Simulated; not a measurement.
# C3H4F2OS: results and run times by method

C3H4F2OS (SMILES COC(=S)C(F)F) has 11 atoms, and is taken here as neutral and with spin multiplicity 1. A run at the CCSD(T)/def2-SVP level (122 basis functions) finished in 23 s, on 2 threads of an Intel Xeon at 2.7 GHz. Every run below took under a minute.

Neighbour distances include: C–S 1.63 Å, C–F 1.36 Å, C–O 1.32 to 1.43 Å, C–C 1.52 Å. Single points, run with an electronic-structure code. Hardware for each run: 2 threads of an Intel Xeon at 2.7 GHz.

| Method | Basis | Energy (hartree) | Correlation energy (hartree) | Wall time | Notes |
| --- | --- | --- | --- | --- | --- |
| MP2 | def2-TZVPP (284 functions) | −788.74301 | −1.39176 | 11 s | 11 frozen orbitals |
| CCSD(T) | def2-SVP (122 functions) | −787.89676 | −1.15666 | 23 s | 11 frozen orbitals |

No ratio is drawn from the two times, since the runs differ in settings.

Another geometry was used too. Neighbour distances include: C–S 1.62 Å, C–F 1.36 Å, C–O 1.32 to 1.42 Å, C–C 1.52 Å. Single point, computed with an electronic-structure code. Settings: def2-SVP (122 functions); no search from other starts. r²SCAN-D4 took 2.1 s on 2 threads of an Intel Xeon at 2.7 GHz. Result: energy −789.15730 hartree.

The CCSD(T)/def2-SVP run was launched with `dft run input.yaml --threads 2 --pin off --max-ram 4350MiB --events-out events.jsonl --progress --plain --runs-dir runs`.

Each time is the wall time of a single run on a shared host, where other jobs can slow it. The program was a development build of December 2026, and later builds may differ in speed. Unless noted, its times include a search for a lower state from other starts. Results belong to these settings; their convergence is not shown here.
